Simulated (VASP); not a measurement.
# NaCmS2: results and run times by method

The system is a crystal of composition NaCmS2. A run at the r²SCAN level (4 atoms, 8×8×8 k mesh) finished in 3.8 h in VASP, with 1 MPI rank on an AMD EPYC (Zen 5).

Cell: 4 atoms, space group R-3m, edges of 7.112 Å, angles of 33.4°, 24.26 Å³ per atom. Single point with forces, stress and fields on a grid, run with VASP 6.6.1. Settings: plane waves to 500 eV with PAW (Cm, Na_pv, S); an 8×8×8 k mesh; no spin polarisation. PBE+U (U = 4 eV on Cm) took 19 min with 1 MPI rank on an AMD EPYC (Zen 5). Result: no gap, pressure −2.5 GPa, largest force 0.408 eV/Å.

Another cell: 4 atoms, space group R-3m, edges of 7.037 Å, angles of 33.6°, 23.73 Å³ per atom. Single point with forces, stress and populations, computed with VASP 6.6.1. Settings: plane waves to 800 eV with PAW (Cm, Na_pv, S); an 8×8×8 k mesh; spin-polarised. r²SCAN took 3.8 h with 1 MPI rank on an AMD EPYC (Zen 5). Result: gap 1.74 eV, pressure −0.4 GPa, largest force 0.017 eV/Å, net moment 7.00 μB.

The time of r²SCAN includes a first step with PBE, which took 72 min.

Each step of the r²SCAN run was launched with `mpirun -np 1 vasp_std > vasp.out`.

Times are wall-clock times, each measured once on a shared host, where other jobs can slow it. Gaps are read on the k mesh, which can miss the band edges. Some runs may not have reached the lowest state. The results hold for the settings shown, and need not be converged.
